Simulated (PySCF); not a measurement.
C2NdO4: results and run times by method

C2NdO4 has 7 atoms, and is taken here as neutral and with spin multiplicity 1. A run at the B3LYP level (115 basis functions) needed 6.7 s in PySCF, on 2 threads of an Arm Neoverse V2, building on an earlier run. Every run below took under ten seconds.

Neighbour distances: Nd–O 2.23 Å, Nd–C 3.13 Å, C–O 1.20 to 1.32 Å, C–C 1.58 Å. Single points with forces, run with PySCF 2.14.0. Settings: Nd lcecp-0-SVP with ECP50, O def2-SVP, C def2-SVP (115 functions); density fitting; 4 f electrons in the core, outside the multiplicity; started from an earlier run. Hardware for each run: 2 threads of an Arm Neoverse V2.

Method  Energy (hartree)  HOMO–LUMO gap (eV)  Dipole (D)  Wall time
PBE     −404.34839        1.73                13.38       7.3 s
B3LYP   −404.72195        3.15                14.41       6.7 s

No ratio is drawn from the two times, because of a start from an earlier run.

The B3LYP run was launched with:
    OMP_NUM_THREADS=2 python run.py

Each time is the wall time of a single run on a shared host, where other jobs can slow it. The results hold for the settings shown, and need not be converged.
